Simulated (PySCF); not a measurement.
# What HF and B3LYP cost for C5H5Ce

C5H5Ce has 11 atoms, and is taken here with a charge of +3 and with spin multiplicity 1. A run at the B3LYP level (125 basis functions) took 6.9 s in PySCF, on 2 threads of an Arm Neoverse V2, building on an earlier run. Every run below took under ten seconds.

Neighbour distances: Ce–C 2.57 Å, C–C 1.43 Å, C–H 1.10 Å. Single points with forces, run with PySCF 2.14.0. Settings: Ce lcecp-2-SVP with ECP46, C def2-SVP, H def2-SVP (125 functions); density fitting; started from an earlier run. Hardware for each run: 2 threads of an Arm Neoverse V2.

| Method | Energy (hartree) | HOMO–LUMO gap (eV) | Wall time |
| --- | --- | --- | --- |
| HF | −228.93054 | 9.46 | 3.6 s |
| B3LYP | −230.63802 | 3.37 | 6.9 s |

No cost ratio is given, because of a start from an earlier run.

The B3LYP run was launched with `OMP_NUM_THREADS=2 python run.py`.

Each time is the wall time of a single run on a shared host, where other jobs can slow it. Results belong to these settings; their convergence is not shown here.
